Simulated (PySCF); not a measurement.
# ReO2F2: results and run times by method

ReO2F2 has 5 atoms, and is taken here with a charge of +1 and with spin multiplicity 1. A run at the B3LYP level (88 basis functions) needed 8.4 s in PySCF, on 2 threads of an Intel Xeon at 2.5 GHz (Skylake/Cascade Lake), building on an earlier run. Every run below took under a minute.

Neighbour distances: Re–F 1.82 Å, Re–O 1.68 Å. Single points with forces, run with PySCF 2.14.0. Settings: Re def2-SVP with ECP60, O def2-SVP, F def2-SVP (88 functions); density fitting; started from an earlier run. Each run used 2 threads of an Intel Xeon at 2.5 GHz (Skylake/Cascade Lake).

| Method | Energy (hartree) | HOMO–LUMO gap (eV) | Wall time |
| --- | --- | --- | --- |
| M06-L | −427.93707 | 4.37 | 13 s |
| r²SCAN | −427.82924 | 4.39 | 12 s |
| B3LYP | −427.93653 | 5.84 | 8.4 s |
| PBE0 | −427.54805 | 6.34 | 8.4 s |

No ratio to M06-L is drawn for B3LYP or PBE0, because of a start from an earlier run.

The B3LYP run was launched with `OMP_NUM_THREADS=2 python run.py`.

Times are wall-clock times, each measured once on a shared host, where other jobs can slow it. The results hold for the settings shown, and need not be converged.
